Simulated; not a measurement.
# CH2NSb: results and run times by method

CH2NSb (SMILES C=[N+]=[Sb-]) has 5 atoms, and is taken here as neutral and with spin multiplicity 1. A run at the CCSD(T)/def2-TZVPP level (140 basis functions) finished in 11 s, on 2 threads of an Intel Xeon 6975P-C (Granite Rapids). Every run below took under a minute.

Neighbour distances: Sb–N 1.83 Å, C–N 1.26 Å, C–H 1.08 Å. Single points, computed with an electronic-structure code. Each run used 2 threads of an Intel Xeon 6975P-C (Granite Rapids).

| Method | Basis | Energy (hartree) | HOMO–LUMO gap (eV) | Wall time | Notes |
| --- | --- | --- | --- | --- | --- |
| r²SCAN-D4 | def2-SVP (64 functions) | −334.20270 | 0.89 | 0.50 s | no search from other starts; core potential |
| HF | STO-3G (39 functions) | −6343.58292 | – | 0.16 s |  |

No ratio is drawn from the two times, since the runs differ in settings.

Another geometry was used too. Neighbour distances: Sb–N 1.90 Å, C–N 1.26 Å, C–H 1.09 Å. Single point, computed with an electronic-structure code. Settings: def2-TZVPP (140 functions); core potential. CCSD(T) (6 frozen orbitals) took 11 s on 2 threads of an Intel Xeon 6975P-C (Granite Rapids). Result: energy −333.43561 hartree, correlation energy −0.72980 hartree.

The CCSD(T)/def2-TZVPP run was launched with `dft run input.yaml --threads 2 --pin off --max-ram 4350MiB --events-out events.jsonl --progress --plain --runs-dir runs`.

Times are wall-clock times, each measured once on a shared host, where other jobs can slow it. The program was a development build of December 2026, and later builds may differ in speed. Unless noted, its times include a search for a lower state from other starts. Results belong to these settings; their convergence is not shown here.
